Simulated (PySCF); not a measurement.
# What CAM-B3LYP and PBE0 cost for C8H9B

C8H9B (SMILES B1C2C=CC3C1C3C=C2) has 18 atoms, and is taken here as neutral and with spin multiplicity 1. An NMR calculation at the PBE0/pcseg-1 level (171 basis functions) finished in 22 s in PySCF, on 1 thread of an Arm Neoverse V1. Every run below took under a minute.

Neighbour distances: C–C 1.34 to 1.53 Å, B–C 1.54 to 1.58 Å, C–H 1.09 to 1.10 Å, B–H 1.21 Å. NMR calculations, run with PySCF 2.14.0 (with in-house routines). Settings: density fitting. Each one ran with 1 thread of an Arm Neoverse V1.

| Method | Basis | Mean C shielding (ppm) | Mean H shielding (ppm) | HOMO–LUMO gap (eV) | Wall time |
| --- | --- | --- | --- | --- | --- |
| CAM-B3LYP | pcSseg-1 (198 functions) | 96.5 | 26.86 | 7.99 | 39 s |
| PBE0 | pcseg-1 (171 functions) | 109.6 | 26.85 | 5.61 | 22 s |

No cost ratio is given, since the runs differ in settings.

Times are wall-clock times, each measured once on a host shared with other jobs, which makes it rough. Results belong to these settings; their convergence is not shown here.
